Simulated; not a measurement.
# How long does CCSD(T) take for C4H3ClO2?

C4H3ClO2 (SMILES O=C1COC=C1Cl) has 10 atoms, and is taken here as neutral and with spin multiplicity 1. A run at the CCSD(T)/def2-SVP level (117 basis functions) needed 18 s, on 2 threads of an Intel Xeon.

Neighbour distances: C–Cl 1.71 Å, C–O 1.21 to 1.44 Å, C–C 1.36 to 1.53 Å, C–H 1.09 to 1.10 Å. Single points, computed with an electronic-structure code. Each run used 2 threads of an Intel Xeon.

| Method | Basis | Energy (hartree) | Correlation energy (hartree) | Wall time | Notes |
| --- | --- | --- | --- | --- | --- |
| MP2 | def2-TZVPP (270 functions) | −763.80741 | −1.26853 | 11 s | 11 frozen orbitals |
| CCSD(T) | def2-SVP (117 functions) | −763.10461 | −1.08169 | 18 s | 11 frozen orbitals |

No cost ratio is given, since the runs differ in settings.

Another geometry was used too. Neighbour distances: C–Cl 1.71 Å, C–O 1.20 to 1.42 Å, C–C 1.35 to 1.53 Å, C–H 1.08 to 1.09 Å. Single point, computed with an electronic-structure code. Settings: def2-SVP (117 functions); no search from other starts. r²SCAN-D4 took 1.9 s on 2 threads of an Intel Xeon. Result: energy −764.28348 hartree.

The CCSD(T)/def2-SVP run was launched with `dft run input.yaml --threads 2 --pin off --max-ram 4350MiB --events-out events.jsonl --progress --plain --runs-dir runs`.

Each time is the wall time of a single run on a shared host, where other jobs can slow it. The program was a development build of December 2026, and later builds may differ in speed. Unless noted, its times include a search for a lower state from other starts. Results belong to these settings; their convergence is not shown here.
